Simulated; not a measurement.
# What PBE and CCSD(T) cost for CH3OSi

CH3OSi (SMILES C[Si+]=O) has 6 atoms, and is taken here with a charge of +1 and with spin multiplicity 1. A run at the CCSD(T)/def2-TZVPP level (146 basis functions) finished in 16 s, on 2 threads of an Arm Neoverse N1. Every run below took under a minute.

Neighbour distances: Si–O 1.49 Å, Si–C 1.82 Å, C–H 1.10 Å. Single points, computed with an electronic-structure code. Settings: def2-TZVPP (146 functions). Hardware for each run: 2 threads of an Arm Neoverse N1.

| Method | Energy (hartree) | Correlation energy (hartree) | HOMO–LUMO gap (eV) | Wall time | Notes |
| --- | --- | --- | --- | --- | --- |
| PBE-D4 | −404.08692 | – | – | 2.3 s |  |
| r²SCAN-D4 | −404.27272 | – | – | 3.7 s |  |
| B3LYP-D4 | −404.38589 | – | – | 2.9 s |  |
| PBE0-D4 | −404.10610 | – | 7.32 | 2.1 s |  |
| ωB97M-V | −404.29822 | – | – | 7.5 s |  |
| CCSD(T) | −403.69875 | −0.54644 | – | 16 s | 7 frozen orbitals |

At the same numerical settings on the same kind of machine, r²SCAN-D4 took about 1.6 times as long as PBE-D4, ωB97M-V about 3.3 times and CCSD(T) about 7.1 times.

The CCSD(T) run was launched with `dft run in.yaml --threads 2 --pin off --events-out ev --progress --plain --max-ram 4352MiB`.

Times are wall-clock times, each measured once on a shared host, where other jobs can slow it. The times of the program are those of a development build of December 2026. Unless noted, its times include a search for a lower state from other starts. The results hold for the settings shown, and need not be converged.
